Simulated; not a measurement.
How long does r²SCAN take for CHBNSe?

CHBNSe (SMILES [N]=CB=[Se]) has 5 atoms, and is taken here as neutral and with spin multiplicity 2. A run at the r²SCAN-D4/def2-SVP level (79 basis functions) took 8.1 s, on 1 thread of an Intel Xeon at 2.5 GHz (Skylake/Cascade Lake).

Neighbour distances: B–Se 1.71 Å, C–N 1.23 Å, B–C 1.54 Å, C–H 1.10 Å. Single points, computed with an electronic-structure code. Settings: unrestricted. Hardware for each run: 1 thread of an Intel Xeon at 2.5 GHz (Skylake/Cascade Lake).

Method     Basis                    Energy (hartree)  Wall time  Notes
r²SCAN-D4  def2-SVP (79 functions)  −2519.34985       8.1 s      no search from other starts
HF         STO-3G (34 functions)    −2489.62385       3.0 s

No ratio is drawn from the two times, since the runs differ in settings. ⟨S²⟩ of the unrestricted determinant reaches 1.13, against 0.75 for a pure spin state.

The r²SCAN-D4/def2-SVP run was launched with:
    dft run input.yaml --threads 1 --pin off --max-ram 2610MiB --events-out events.jsonl --progress --plain --runs-dir runs

Times are wall-clock times, each measured once on a shared host, where other jobs can slow it. The times of the program are those of a development build of December 2026. Unless noted, its times include a search for a lower state from other starts. The results hold for the settings shown, and need not be converged.
